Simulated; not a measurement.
# What LDA and CCSD(T) cost for CH3Cl3NTa

CH3Cl3NTa (SMILES C[N]=[Ta]([Cl])([Cl])[Cl]) has 9 atoms, and is taken here as neutral and with spin multiplicity 1. A run at the CCSD(T)/def2-TZVPP level (286 basis functions) finished in 12 min, on 4 threads of an Arm Neoverse V2.

Neighbour distances: Ta–Cl 2.30 Å, Ta–N 1.75 Å, C–N 1.42 Å, C–H 1.09 Å. Single points, computed with an electronic-structure code. Settings: core potential. Each one ran with 4 threads of an Arm Neoverse V2.

| Method | Basis | Energy (hartree) | Correlation energy (hartree) | HOMO–LUMO gap (eV) | Dipole (D) | Wall time | Notes |
| --- | --- | --- | --- | --- | --- | --- | --- |
| LDA | def2-TZVPP (286 functions) | −1527.25055 | – | 3.75 | – | 2.4 s |  |
| revPBE-D4 | def2-TZVPP (286 functions) | −1532.43054 | – | 3.87 | – | 4.1 s |  |
| B97M-V | def2-TZVPP (286 functions) | −1532.26518 | – | 4.27 | – | 20 s |  |
| r²SCAN-D4 | def2-TZVPP (286 functions) | −1532.51731 | – | 4.21 | 1.89 | 11 s | also forces |
| BHLYP-D4 | def2-TZVPP (286 functions) | −1532.45013 | – | 7.99 | – | 8.0 s |  |
| HSE06-D4 | def2-TZVPP (286 functions) | −1532.02412 | – | 5.13 | – | 8.0 s |  |
| PBE0-D4 | def2-TZVPP (286 functions) | −1532.05318 | – | 5.90 | – | 7.5 s |  |
| PBE-QIDH | def2-TZVPP (286 functions) | −1531.69667 | – | – | – | 13 s | 17 frozen orbitals |
| MP2 | def2-QZVPP (495 functions) | −1530.82179 | −1.49991 | – | – | 35 s | 17 frozen orbitals |
| RPA@PBE | def2-TZVPP (286 functions) | −1531.28706 | −2.09700 | – | – | 12 s | 17 frozen orbitals |
| CCSD(T) | def2-TZVPP (286 functions) | −1530.73447 | −1.45580 | – | – | 12 min | 17 frozen orbitals |

On like hardware and at like settings, PBE-QIDH/def2-TZVPP took about 5.2 times as long as LDA/def2-TZVPP, RPA@PBE/def2-TZVPP about 5.0 times and CCSD(T)/def2-TZVPP about 310 times. No ratio to LDA/def2-TZVPP is drawn for r²SCAN-D4/def2-TZVPP or MP2/def2-QZVPP, since the runs differ in settings.

The CCSD(T)/def2-TZVPP run was launched with `dft run in.yaml --threads 4 --pin off --events-out ev --progress --plain --max-ram 11315MiB`.

Times are wall-clock times, each measured once on a shared host, where other jobs can slow it. The program was a development build of December 2026, and later builds may differ in speed. Unless noted, its times include a search for a lower state from other starts. The results hold for the settings shown, and need not be converged.
